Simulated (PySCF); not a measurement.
How long does PBE0 take for C4H13OPSi2?

C4H13OPSi2 (SMILES CO[SiH2]CC=C[SiH2]P) has 21 atoms, and is taken here as neutral and with spin multiplicity 1. An NMR calculation at the PBE0/6-31G* level (150 basis functions) finished in 17 s in PySCF, on 1 thread of an Intel Xeon 6975P-C (Granite Rapids). Every run below took under a minute.

Neighbour distances include: Si–P 2.25 Å, Si–O 1.62 Å, Si–C 1.88 to 1.90 Å, C–O 1.40 Å. NMR calculations, run with PySCF 2.14.0 (with in-house routines). Settings: density fitting. Each one ran with 1 thread of an Intel Xeon 6975P-C (Granite Rapids).

Method  Basis                    Mean C shielding (ppm)  Mean H shielding (ppm)  HOMO–LUMO gap (eV)  Wall time
PBE0    6-31G* (150 functions)   114.5                   28.53                   6.78                17 s
WP04    cc-pVDZ (189 functions)  106.0                   28.60                   5.87                25 s

No ratio is drawn from the two times, since the runs differ in settings.

Times are wall-clock times, each measured once on a shared host, where other jobs can slow it. The results hold for the settings shown, and need not be converged.
